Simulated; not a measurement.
# How long does MP2 take for VB6?

VB6 has 7 atoms, and is taken here with a charge of +1 and with spin multiplicity 1. A run at the MP2/def2-TZVP level (231 basis functions) finished in 23 s, on 4 threads of an Arm Neoverse V1, building on an earlier run. Every run below took under a minute.

Neighbour distances: V–B 1.96 to 2.19 Å, B–B 1.56 to 1.78 Å. Single points, computed with an electronic-structure code. Settings: no search from other starts. Each run used 4 threads of an Arm Neoverse V1.

| Method | Basis | Energy (hartree) | Correlation energy (hartree) | HOMO–LUMO gap (eV) | Wall time | Notes |
| --- | --- | --- | --- | --- | --- | --- |
| BLYP-D4 | def2-TZVP (231 functions) | −1092.60239 | – | 0.13 | 4.2 s | started from an earlier run |
| PBE-D4 | def2-TZVP (231 functions) | −1092.17476 | – | 0.16 | 4.3 s | started from an earlier run; also forces |
| r²SCAN-D4 | def2-TZVP (231 functions) | −1092.47890 | – | 0.56 | 9.5 s | started from an earlier run |
| HF | STO-3G (48 functions) | −1078.72167 | – | 9.24 | 0.40 s |  |
| PBE0-D4 | def2-TZVP (231 functions) | −1092.16579 | – | 2.66 | 14 s | started from an earlier run |
| ωB97M-V | def2-TZVP (231 functions) | −1092.44317 | – | 6.96 | 48 s | started from an earlier run |
| B2PLYP | def2-TZVP (231 functions) | −1092.24223 | – | – | 12 s | 11 frozen orbitals; started from an earlier run |
| MP2 | def2-TZVP (231 functions) | −1091.34980 | −0.97168 | – | 23 s | 11 frozen orbitals; started from an earlier run |

No ratio to PBE-D4/def2-TZVP is drawn for the higher levels, since the runs differ in settings.

The MP2/def2-TZVP run was launched with `dft run in.yaml --threads 4 --pin off --events-out ev --progress --plain --max-ram 4787MiB`.

Each time is the wall time of a single run on a shared host, where other jobs can slow it. The program was a development build of December 2026, and later builds may differ in speed. Results belong to these settings; their convergence is not shown here.
